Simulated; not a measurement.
# The cost of calculations on C3H5BrFLi

C3H5BrFLi has 11 atoms, and is taken here as neutral and with spin multiplicity 1. A run at the CCSD(T)/def2-SVP level (122 basis functions) finished in 29 s, on 2 threads of an Arm Neoverse V1. Every run below took under a minute.

Neighbour distances include: Li–Br 2.20 Å, C–F 1.39 Å, C–C 1.32 to 1.48 Å, Li–F 1.85 Å. Single points, computed with an electronic-structure code. Each one ran with 2 threads of an Arm Neoverse V1.
- PBE0 (def2-SVPD, 176 functions; also forces): 7.5 s; energy −2797.90612 hartree, HOMO–LUMO gap 5.89 eV, dipole 7.29 D
- MP2 (def2-TZVPP, 261 functions; 13 frozen orbitals): 9.3 s; energy −2797.05638 hartree, correlation energy −1.06483 hartree
- CCSD(T) (def2-SVP, 122 functions; 13 frozen orbitals): 29 s; energy −2796.31577 hartree, correlation energy −0.89739 hartree

No ratio to PBE0/def2-SVPD is drawn for MP2/def2-TZVPP or CCSD(T)/def2-SVP, since the runs differ in settings.

Another geometry was used too. Neighbour distances include: Li–Br 2.25 Å, C–F 1.39 Å, C–C 1.32 to 1.48 Å, Li–F 1.85 Å. Single point, run with an electronic-structure code. Settings: def2-SVP (122 functions); no search from other starts. r²SCAN-D4 took 2.5 s on 2 threads of an Arm Neoverse V1. Result: energy −2798.31345 hartree.

The CCSD(T)/def2-SVP run was launched with `dft run input.yaml --threads 2 --pin off --max-ram 4350MiB --events-out events.jsonl --progress --plain --runs-dir runs`.

Times are wall-clock times, each measured once on a host shared with other jobs, which makes it rough. The times of the program are those of a development build of December 2026. Unless noted, its times include a search for a lower state from other starts. Results belong to these settings; their convergence is not shown here.
